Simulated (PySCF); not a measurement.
# Timings for C6H11B2N: CAM-B3LYP and PBE0

C6H11B2N (SMILES CB(C)N1BC=CC=C1) has 20 atoms, and is taken here as neutral and with spin multiplicity 1. An NMR calculation at the PBE0/pcSseg-1 level (208 basis functions) took 27 s in PySCF, on 1 thread of an Arm Neoverse V2.

Neighbour distances include: C–N 1.38 Å, B–N 1.46 to 1.47 Å, C–C 1.36 to 1.43 Å, B–C 1.52 to 1.58 Å. TDDFT calculation with polarisability, computed with PySCF 2.14.0 (with in-house routines). Settings: def2-SVPD (268 functions); density fitting; continuum solvent, chloroform. CAM-B3LYP (6 singlets) took 56 s on 1 thread of an Arm Neoverse V2. Result: lowest singlet excitation 4.50 eV, HOMO–LUMO gap 7.43 eV.

The geometry is the same as above. NMR calculation, run with PySCF 2.14.0 (with in-house routines). Settings: pcSseg-1 (208 functions); density fitting; continuum solvent, tetrahydrofuran. PBE0 took 27 s on 1 thread of an Arm Neoverse V2. Result: mean C shielding 88.3 ppm, mean H shielding 27.38 ppm, HOMO–LUMO gap 5.20 eV.

Each time is the wall time of a single run on a host shared with other jobs, which makes it rough. The results hold for the settings shown, and need not be converged.
